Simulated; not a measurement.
# C4H9BSi at 3 levels of theory: results, times and hardware

C4H9BSi has 15 atoms, and is taken here as neutral and with spin multiplicity 1. A run at the CCSD(T)/def2-SVP level (133 basis functions) took 30 s, on 2 threads of an Intel Xeon at 2.7 GHz. Every run below took under a minute.

Neighbour distances include: Si–C 1.85 Å, C–C 1.35 to 1.47 Å, B–C 1.59 Å, Si–H 1.48 to 1.57 Å. Single points, run with an electronic-structure code. Hardware for each run: 2 threads of an Intel Xeon at 2.7 GHz.
- MP2 (def2-TZVPP, 323 functions; 10 frozen orbitals): 25 s; energy −471.22043 hartree, correlation energy −0.88727 hartree
- CCSD(T) (def2-SVP, 133 functions; 10 frozen orbitals): 30 s; energy −470.86460 hartree, correlation energy −0.83199 hartree

No ratio is drawn from the two times, since the runs differ in settings.

Another geometry was used too. Neighbour distances include: Si–C 1.88 Å, C–C 1.34 to 1.46 Å, B–C 1.55 Å, Si–H 1.46 to 1.47 Å. Single point, run with an electronic-structure code. Settings: def2-SVP (133 functions); no search from other starts. r²SCAN-D4 took 2.1 s on 2 threads of an Intel Xeon at 2.7 GHz. Result: energy −471.73408 hartree, HOMO–LUMO gap 3.50 eV.

The CCSD(T)/def2-SVP run was launched with `dft run input.yaml --threads 2 --pin off --max-ram 5220MiB --events-out events.jsonl --progress --plain --runs-dir runs`.

Times are wall-clock times, each measured once on a shared host, where other jobs can slow it. The times of the program are those of a development build of December 2026. Unless noted, its times include a search for a lower state from other starts. The results hold for the settings shown, and need not be converged.
